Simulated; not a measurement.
AlSiH4SF at 2 levels of theory: results, times and hardware

AlSiH4SF has 8 atoms, and is taken here with a charge of −1 and with spin multiplicity 2. A run at the PBE0/def2-TZVPD level (208 basis functions) took 56 s, on 1 thread of an AMD EPYC (Zen 3). Every run below took under five minutes.

Neighbour distances include: Si–S 2.18 Å, Al–S 2.18 Å, Al–F 1.68 Å, Si–H 1.50 Å. Single point, run with an electronic-structure code. Settings: def2-TZVPD (208 functions); unrestricted; no search from other starts. PBE0 took 56 s on 1 thread of an AMD EPYC (Zen 3). Result: energy −1032.09294 hartree.

Another geometry was used too. Neighbour distances include: Si–S 2.14 Å, Al–S 2.17 Å, Al–F 1.65 Å, Si–H 1.48 to 1.49 Å. Single point with forces, computed with an electronic-structure code. Settings: ANO-RCC-VTZP (188 functions); unrestricted. HSE06-D3(BJ)-ATM took 2.5 min on 2 threads of an Arm Neoverse V1. Result: energy −1034.31050 hartree.

The PBE0/def2-TZVPD run was launched with:
    dft run input.yaml --threads 1 --pin off --max-ram 2610MiB --events-out events.jsonl --progress --plain --runs-dir runs

Times are wall-clock times, each measured once on a shared host, where other jobs can slow it. The program was a development build of December 2026, and later builds may differ in speed. Unless noted, its times include a search for a lower state from other starts. Results belong to these settings; their convergence is not shown here.
